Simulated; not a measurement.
# C5H4FNS at 3 levels of theory: results, times and hardware

C5H4FNS (SMILES Fc1ccncc1S) has 12 atoms, and is taken here as neutral and with spin multiplicity 1. A run at the CCSD(T)/def2-SVP level (136 basis functions) finished in 37 s, on 2 threads of an Arm Neoverse V2. Every run below took under a minute.

Neighbour distances include: C–S 1.77 Å, C–F 1.34 Å, C–N 1.33 to 1.34 Å, C–C 1.39 to 1.41 Å. Single points, run with an electronic-structure code. Each run used 2 threads of an Arm Neoverse V2.

| Method | Basis | Energy (hartree) | Correlation energy (hartree) | Wall time | Notes |
| --- | --- | --- | --- | --- | --- |
| MP2 | def2-TZVPP (315 functions) | −744.61105 | −1.39586 | 13 s | 12 frozen orbitals |
| CCSD(T) | def2-SVP (136 functions) | −743.87888 | −1.20115 | 37 s | 12 frozen orbitals |

No ratio is drawn from the two times, since the runs differ in settings.

Another geometry was used too. Neighbour distances include: C–S 1.76 Å, C–F 1.35 Å, C–N 1.31 to 1.32 Å, C–C 1.38 to 1.40 Å. Single point, computed with an electronic-structure code. Settings: def2-SVP (136 functions); no search from other starts. r²SCAN-D4 took 3.3 s on 2 threads of an Arm Neoverse V2. Result: energy −745.12380 hartree, HOMO–LUMO gap 4.37 eV.

The CCSD(T)/def2-SVP run was launched with `dft run input.yaml --threads 2 --pin off --max-ram 5220MiB --events-out events.jsonl --progress --plain --runs-dir runs`.

Times are wall-clock times, each measured once on a host shared with other jobs, which makes it rough. The program was a development build of December 2026, and later builds may differ in speed. Unless noted, its times include a search for a lower state from other starts. Results belong to these settings; their convergence is not shown here.
